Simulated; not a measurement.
# How long does CCSD(T) take for C2H3OSi?

C2H3OSi has 7 atoms, and is taken here with a charge of −1 and with spin multiplicity 1. A run at the CCSD(T)/def2-TZVPPD level (213 basis functions) took 98 s, on 2 threads of an Arm Neoverse V1.

Neighbour distances: Si–C 1.80 Å, C–O 1.18 to 1.34 Å, Si–H 1.50 to 1.53 Å. Single points, run with an electronic-structure code. Settings: def2-TZVPPD (213 functions). Each one ran with 2 threads of an Arm Neoverse V1.
- PBE-D4: 2.5 s; energy −442.30251 hartree
- r²SCAN-D4: 5.5 s; energy −442.50739 hartree
- B3LYP-D4: 4.0 s; energy −442.64946 hartree
- PBE0-D4: 3.5 s; energy −442.31068 hartree, HOMO–LUMO gap 3.58 eV
- ωB97M-V: 13 s; energy −442.52466 hartree
- CCSD(T) (8 frozen orbitals): 98 s; energy −441.86252 hartree, correlation energy −0.76820 hartree

At the same numerical settings on the same kind of machine, r²SCAN-D4 took about 2.2 times as long as PBE-D4, ωB97M-V about 5.2 times and CCSD(T) about 39 times. The highest filled level lies above zero in at least one run, where the extra charge is then held only by the finite basis.

The CCSD(T) run was launched with `dft run in.yaml --threads 2 --pin off --events-out ev --progress --plain --max-ram 4352MiB`.

Times are wall-clock times, each measured once on a host shared with other jobs, which makes it rough. The program was a development build of December 2026, and later builds may differ in speed. Unless noted, its times include a search for a lower state from other starts. Results belong to these settings; their convergence is not shown here.
